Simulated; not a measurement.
How long does r²SCAN take for YTl4P?

The system is a crystal of composition YTl4P. A run at the r²SCAN level (6 atoms, 6×6×6 k mesh) finished in 23 s, on 1 thread of an Intel Xeon at 2.7 GHz. Every run below took under a minute.

Cell: 6 atoms, space group P6/mmm, edges of 5.783, 5.783 and 5.955 Å, angles of 90°, 90° and 120°, 28.75 Å³ per atom. Single points with forces and stress, run with an electronic-structure code. Settings: no spin polarisation.

Method  Basis        k mesh  Gap (eV)  Pressure (GPa)  Wall time  Hardware
PBE     PAW, 420 eV  6×6×4   none      0.1             3.4 s      4 threads, Intel Xeon at 2.7 GHz
r²SCAN  PAW, 500 eV  6×6×6   none      −1.3            23 s       1 thread, Intel Xeon at 2.7 GHz

No ratio is drawn from the two times, since the runs differ in hardware and settings.

The r²SCAN run was launched with:
    dft run input.yaml --threads 1 --pin off --max-ram 2560MiB --backend cpu --events-out ev --progress --plain --runs-dir out

Times are wall-clock times, each measured once on a host shared with other jobs, which makes it rough. The program was a development build of December 2026, and later builds may differ in speed. The results hold for the settings shown, and need not be converged.
